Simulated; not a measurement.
# CF2SiTe at 2 levels of theory: results, times and hardware

CF2SiTe (SMILES F[Si]#C[Te]F) has 5 atoms, and is taken here as neutral and with spin multiplicity 1. A run at the r²SCAN-D4/def2-SVP level (86 basis functions) took 3.6 s, on 1 thread of an Arm Neoverse V2. Every run below took under ten seconds.

Neighbour distances: Te–F 2.09 Å, C–Te 1.92 Å, Si–F 1.62 Å, Si–C 1.78 Å. Single points, run with an electronic-structure code. Each run used 1 thread of an Arm Neoverse V2.

| Method | Basis | Energy (hartree) | HOMO–LUMO gap (eV) | Wall time | Notes |
| --- | --- | --- | --- | --- | --- |
| r²SCAN-D4 | def2-SVP (86 functions) | −794.92196 | 2.02 | 3.6 s | no search from other starts; core potential |
| HF | STO-3G (51 functions) | −7066.01333 | – | 1.2 s |  |

No cost ratio is given, since the runs differ in settings.

The r²SCAN-D4/def2-SVP run was launched with `dft run input.yaml --threads 1 --pin off --max-ram 2610MiB --events-out events.jsonl --progress --plain --runs-dir runs`.

Times are wall-clock times, each measured once on a host shared with other jobs, which makes it rough. The times of the program are those of a development build of December 2026. Unless noted, its times include a search for a lower state from other starts. The results hold for the settings shown, and need not be converged.
